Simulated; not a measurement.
# How long does r²SCAN take for VRu?

The system is a crystal of composition VRu. A relaxation of cell and atoms at the r²SCAN level (2 atoms, 14×14×14 k mesh) finished in 2.9 min, on 1 thread of an Arm Neoverse V2. Every run below took under five minutes.

Starting cell: 2 atoms, space group Pm-3m, edges of 2.998, 2.998 and 2.995 Å, angles of 90°, 13.46 Å³ per atom. Relaxation of cell and atoms, run with an electronic-structure code. Further output: populations. Settings: plane waves to 500 eV with PAW; a 14×14×14 k mesh; spin-polarised. r²SCAN took 2.9 min on 1 thread of an Arm Neoverse V2. Result: relaxed volume 13.45 Å³/atom, no gap, net moment 0.81 μB.

Starting cell: 2 atoms, space group Pm-3m, edges of 2.969, 2.969 and 2.971 Å, angles of 90°, 13.10 Å³ per atom. Relaxation of cell and atoms, computed with an electronic-structure code. Settings: plane waves to 420 eV with PAW; a 14×14×14 k mesh; no spin polarisation. PBEsol took 24 s on 1 thread of an Intel Xeon Platinum 8175M (Skylake). Result: relaxed volume 13.11 Å³/atom, no gap.

The r²SCAN run was launched with `dft run input.yaml --threads 1 --pin off --max-ram 2560MiB --backend cpu --events-out ev --progress --plain --runs-dir out`.

Times are wall-clock times, each measured once on a shared host, where other jobs can slow it. The times of the program are those of a development build of December 2026. With spin, its times can include a search for a lower state. Some runs may not have reached the lowest state. The results hold for the settings shown, and need not be converged.
